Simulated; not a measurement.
# How long does r²SCAN take for B2H2F4?

B2H2F4 (SMILES FBF.FBF) has 8 atoms, and is taken here as neutral and with spin multiplicity 1. A run at the r²SCAN-D4/def2-SVP level (94 basis functions) needed 1.4 s, on 2 threads of an Arm Neoverse V2. Every run below took under ten seconds.

Neighbour distances: B–F 1.30 to 1.31 Å, B–H 1.17 Å. No bond of normal length joins BHF2 and BHF2, which come within 2.74 Å. Single points, run with an electronic-structure code. Each run used 2 threads of an Arm Neoverse V2.

| Method | Basis | Energy (hartree) | HOMO–LUMO gap (eV) | Wall time | Notes |
| --- | --- | --- | --- | --- | --- |
| r²SCAN-D4 | def2-SVP (94 functions) | −449.94337 | 8.69 | 1.4 s | no search from other starts |
| HF | STO-3G (32 functions) | −442.27107 | – | 0.12 s |  |

No cost ratio is given, since the runs differ in settings.

The r²SCAN-D4/def2-SVP run was launched with `dft run input.yaml --threads 2 --pin off --max-ram 5220MiB --events-out events.jsonl --progress --plain --runs-dir runs`.

Each time is the wall time of a single run on a shared host, where other jobs can slow it. The times of the program are those of a development build of December 2026. Unless noted, its times include a search for a lower state from other starts. The results hold for the settings shown, and need not be converged.
